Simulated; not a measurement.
How long does CCSD(T) take for C2H8BSi?

C2H8BSi has 12 atoms, and is taken here with a charge of +1 and with spin multiplicity 1. A run at the CCSD(T)/def2-SVP level (100 basis functions) needed 4.8 s, on 2 threads of an Arm Neoverse V2.

Neighbour distances include: Si–C 1.85 Å, B–Si 2.21 Å, B–C 1.52 to 1.54 Å, Si–H 1.48 to 1.70 Å. Single points, run with an electronic-structure code. Hardware for each run: 2 threads of an Arm Neoverse V2.

Method   Basis                       Energy (hartree)  Correlation energy (hartree)  HOMO–LUMO gap (eV)  Wall time  Notes
PBE0     def2-TZVPD (226 functions)  −394.85839        –                             6.91                6.6 s      also forces
MP2      def2-TZVPP (247 functions)  −394.34076        −0.55569                      –                   4.2 s      8 frozen orbitals
CCSD(T)  def2-SVP (100 functions)    −394.09869        −0.53081                      –                   4.8 s      8 frozen orbitals

No ratio to PBE0/def2-TZVPD is drawn for MP2/def2-TZVPP or CCSD(T)/def2-SVP, since the runs differ in settings.

The CCSD(T)/def2-SVP run was launched with:
    dft run input.yaml --threads 2 --pin off --max-ram 4350MiB --events-out events.jsonl --progress --plain --runs-dir runs

Times are wall-clock times, each measured once on a shared host, where other jobs can slow it. The times of the program are those of a development build of December 2026. Unless noted, its times include a search for a lower state from other starts. The results hold for the settings shown, and need not be converged.
